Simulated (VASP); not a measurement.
What PBE and HSE06 cost for As

The system is a crystal of composition As. A run at the HSE06 level (2 atoms, 6×6×4 k mesh) finished in 9.5 min in VASP, with 1 MPI rank on an AMD EPYC (Zen 5). Every run below took under ten minutes.

Cell: 2 atoms, space group P-3m1, edges of 3.611, 3.611 and 5.381 Å, angles of 90°, 90° and 120°, 30.38 Å³ per atom. Single points with forces and stress, run with VASP 6.6.1. Settings: no spin polarisation.

Method  Basis             k mesh   Gap (eV)  Pressure (GPa)  Largest force (eV/Å)  Wall time  Hardware                                                 Notes
PBE     PAW (As), 500 eV  12×12×6  0.75      0.3             0.093                 42 s       1 MPI rank, Intel Xeon Platinum 8481C (Sapphire Rapids)  also fields on a grid
r²SCAN  PAW (As), 550 eV  12×12×6  0.99      −1.5            0.291                 4.2 min    1 MPI rank, Intel Xeon (Emerald Rapids)
HSE06   PAW (As), 400 eV  6×6×4    1.44      −1.9            0.470                 9.5 min    1 MPI rank, AMD EPYC (Zen 5)                             also fields on a grid

No ratio to PBE is drawn for r²SCAN or HSE06, since the runs differ in hardware and settings. The times of r²SCAN and HSE06 include a first step with PBE, which took 42 s and 7.1 s.

Each step of the HSE06 run was launched with:
    mpirun -np 1 vasp_std > vasp.out

Each time is the wall time of a single run on a shared host, where other jobs can slow it. Gaps are read on the k mesh, which can miss the band edges. Results belong to these settings; their convergence is not shown here.
